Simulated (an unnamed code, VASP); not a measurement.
# The cost of calculations on PtHg2S4

The system is a crystal of composition PtHg2S4. A relaxation of cell and atoms at the r²SCAN+rVV10 level (7 atoms, 6×6×6 k mesh) took 2.4 min in the unnamed code, on 4 threads of an Intel Xeon 6975P-C (Granite Rapids).

Starting cell: 7 atoms, space group Cm, edges of 8.493, 8.493 and 5.633 Å, angles of 117.5°, 117.5° and 25.3°, 21.82 Å³ per atom. Relaxation of cell and atoms, run with the unnamed code. Further output: fields on a grid. Settings: plane waves to 500 eV with PAW; a 6×6×6 k mesh; no spin polarisation. r²SCAN+rVV10 took 2.4 min on 4 threads of an Intel Xeon 6975P-C (Granite Rapids). Result: relaxed volume 22.31 Å³/atom, no gap.

The cell is the same as at the start above. Single point with forces, stress and fields on a grid, computed with VASP 6.6.1. Settings: plane waves to 520 eV with PAW (Hg, Pt, S); a 6×6×4 k mesh; no spin polarisation; PBEsol with 1 MPI rank on an AMD EPYC 7R43 (Zen 3). Result: no gap, pressure 0.3 GPa, largest force 0.068 eV/Å.

A busy host probably lengthened the run of PBEsol.

The r²SCAN+rVV10 run was launched with `dft run input.yaml --threads 4 --pin off --max-ram 4608MiB --backend cpu --events-out ev --progress --plain --runs-dir out`.

Times are wall-clock times, each measured once on a shared host, where other jobs can slow it. The times of the unnamed code are those of a development build of December 2026. Results belong to these settings; their convergence is not shown here.
